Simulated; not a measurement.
# What PBE and CCSD(T) cost for C3H6Ge

C3H6Ge (SMILES C=C=[CH][GeH3]) has 10 atoms, and is taken here as neutral and with spin multiplicity 1. A run at the CCSD(T)/def2-TZVPP level (225 basis functions) needed 1.7 min, on 4 threads of an Arm Neoverse V2. Every run below took under five minutes.

Neighbour distances: Ge–C 1.94 Å, C–C 1.30 Å, Ge–H 1.53 to 1.54 Å, C–H 1.08 to 1.09 Å. Single points, computed with an electronic-structure code. Hardware for each run: 4 threads of an Arm Neoverse V2.

| Method | Basis | Energy (hartree) | Correlation energy (hartree) | HOMO–LUMO gap (eV) | Dipole (D) | Wall time | Notes |
| --- | --- | --- | --- | --- | --- | --- | --- |
| PBE-D4 | def2-TZVPP (225 functions) | −2194.42956 | – | 5.32 | 0.29 | 2.0 s | also forces |
| r²SCAN-D4 | def2-TZVPP (225 functions) | −2194.82168 | – | 5.75 | 0.29 | 4.1 s | also forces |
| B3LYP-D4 | def2-TZVPP (225 functions) | −2194.97075 | – | 6.98 | 0.29 | 3.5 s | also forces |
| PBE0-D4 | def2-TZVPP (225 functions) | −2194.49667 | – | 7.42 | – | 2.5 s |  |
| ωB97X-V | def2-TZVPP (225 functions) | −2194.67502 | – | 11.92 | – | 6.0 s |  |
| B2PLYP | def2-TZVPP (225 functions) | −2194.42352 | – | – | – | 4.3 s | 12 frozen orbitals |
| MP2 | def2-QZVPP (440 functions) | −2193.51427 | −1.02835 | – | – | 17 s | 12 frozen orbitals |
| CCSD(T) | def2-TZVPP (225 functions) | −2193.24158 | −0.80274 | – | – | 1.7 min | 12 frozen orbitals |

With matching settings and hardware, r²SCAN-D4/def2-TZVPP took about 2.0 times as long as PBE-D4/def2-TZVPP, and B3LYP-D4/def2-TZVPP about 1.7 times. No ratio to PBE-D4/def2-TZVPP is drawn for the other higher levels, since the runs differ in settings.

The CCSD(T)/def2-TZVPP run was launched with `dft run in.yaml --threads 4 --pin off --events-out ev --progress --plain --max-ram 10444MiB`.

Each time is the wall time of a single run on a host shared with other jobs, which makes it rough. The times of the program are those of a development build of December 2026. Unless noted, its times include a search for a lower state from other starts. The results hold for the settings shown, and need not be converged.
